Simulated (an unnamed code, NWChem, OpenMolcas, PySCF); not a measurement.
# InSiH5: results and run times by method

InSiH5 (SMILES [SiH3][InH2]) has 7 atoms, and is taken here as neutral and with spin multiplicity 1. A run at the CCSD(T)/def2-TZVP level (117 basis functions) took 44 s in the unnamed code, on 1 thread of an Arm Neoverse V2.

Neighbour distances: In–Si 2.57 Å, In–H 1.73 Å, Si–H 1.49 Å. Single points, computed with the unnamed code. Settings: def2-TZVP (117 functions); core potential. Each run used 1 thread of an Arm Neoverse V2.

| Method | Energy (hartree) | Correlation energy (hartree) | HOMO–LUMO gap (eV) | Wall time | Notes |
| --- | --- | --- | --- | --- | --- |
| BLYP | −482.54581 | – | 3.38 | 9.0 s |  |
| PBE | −482.44270 | – | 3.48 | 9.0 s |  |
| r²SCAN | −482.64460 | – | 3.96 | 15 s |  |
| HF | −481.03164 | – | 10.01 | 4.8 s |  |
| BHLYP | −482.52386 | – | 6.80 | 12 s |  |
| PBE0 | −482.47750 | – | 5.23 | 11 s |  |
| ωB97M-V | −482.51092 | – | 8.76 | 74 s |  |
| B2PLYP | −482.25524 | – | – | 14 s | 9 frozen orbitals |
| MP2 | −481.44152 | −0.40988 | – | 5.7 s | 9 frozen orbitals |
| RPA@PBE | −481.68385 | −0.69169 | – | 19 s | 9 frozen orbitals |
| CCSD(T) | −481.48769 | −0.45605 | – | 44 s | 9 frozen orbitals |

On like hardware and at like settings, r²SCAN took about 1.7 times as long as PBE, ωB97M-V about 8.2 times and RPA@PBE about 2.1 times. No ratio to PBE is drawn for B2PLYP, MP2 or CCSD(T), since the runs differ in settings. MP2 gives 90 % of the correlation energy of CCSD(T).

The geometry is the same as above. Single points, computed with OpenMolcas 26.06. Settings: def2-TZVP (117 functions); core potential. Each one ran with 1 thread of an Arm Neoverse V1.

| Method | Energy (hartree) | Correlation energy (hartree) | HOMO–LUMO gap (eV) | Dipole (D) | Notes |
| --- | --- | --- | --- | --- | --- |
| PBE | −482.44270 | – | 3.48 | 0.09 | also forces |
| r²SCAN | −482.64451 | – | 3.96 | 0.07 | also forces |
| HF | −481.03164 | – | 10.01 | 0.09 | also forces |
| B3LYP | −482.70353 | – | 4.77 | 0.08 | also forces |
| B2PLYP | −482.25524 | – | – | – | 9 frozen orbitals |
| MP2 | −481.44152 | −0.40988 | – | – | 9 frozen orbitals |
| CCSD(T) | −481.48769 | −0.45605 | – | – | 9 frozen orbitals; Cholesky decomposition |

The geometry is the same as above. Single points, computed with NWChem 7.3.0.

| Method | Basis | Energy (hartree) | Correlation energy (hartree) | HOMO–LUMO gap (eV) | Dipole (D) | Notes |
| --- | --- | --- | --- | --- | --- | --- |
| PBE | def2-TZVP (117 functions) | −482.44270 | – | 3.48 | 0.09 | core potential; also forces |
| r²SCAN | jorge-DZP (97 functions) | −6030.02230 | – | – | 0.29 |  |
| HF | def2-TZVP (117 functions) | −481.03164 | – | 10.01 | 0.09 | core potential; also forces |
| PBE0 | def2-TZVP (117 functions) | −482.47750 | – | – | – | core potential; also forces |
| MP2 | def2-TZVP (117 functions) | −481.44152 | −0.40988 | – | – | 9 frozen orbitals; core potential; also forces |
| CCSD(T) | def2-TZVP (117 functions) | −481.48769 | −0.45605 | – | – | 9 frozen orbitals; core potential |

No ratio to PBE/def2-TZVP is drawn for the higher levels, because of different hardware or settings or possibly different loads on the hosts. MP2/def2-TZVP gives 90 % of the correlation energy of CCSD(T)/def2-TZVP.

The geometry is the same as above. Single points, computed with PySCF 2.14.0. Hardware for each run: 1 thread of an Intel Xeon Platinum 8375C (Ice Lake).

| Method | Basis | Energy (hartree) | Correlation energy (hartree) | HOMO–LUMO gap (eV) | Dipole (D) | Notes |
| --- | --- | --- | --- | --- | --- | --- |
| BP86 | def2-SVPD (96 functions) | −482.64425 | – | 3.53 | 0.05 | core potential; also forces |
| HF | def2-SVP (69 functions) | −480.92240 | – | 10.17 | 0.21 | core potential; also forces |
| PBE0 | def2-SVP (69 functions) | −482.36714 | – | 5.27 | 0.17 | core potential; also forces |
| MP2 | def2-SVP (69 functions) | −481.12063 | −0.19823 | – | – | 9 frozen orbitals; core potential; also forces |
| CCSD(T) | STO-3G (41 functions) | −5971.48121 | −0.10333 | – | – | 23 frozen orbitals |

The CCSD(T)/def2-TZVP (unnamed code) run was launched with `dft run in.yaml --threads 1 --pin off --max-ram 3480MiB --events-out events.jsonl --progress --plain --runs-dir runs`.

Each time is the wall time of a single run on a shared host, where other jobs can slow it. The unnamed code was a development build of December 2026, and later builds may differ in speed. Unless noted, its times include a search for a lower state from other starts. The results hold for the settings shown, and need not be converged.
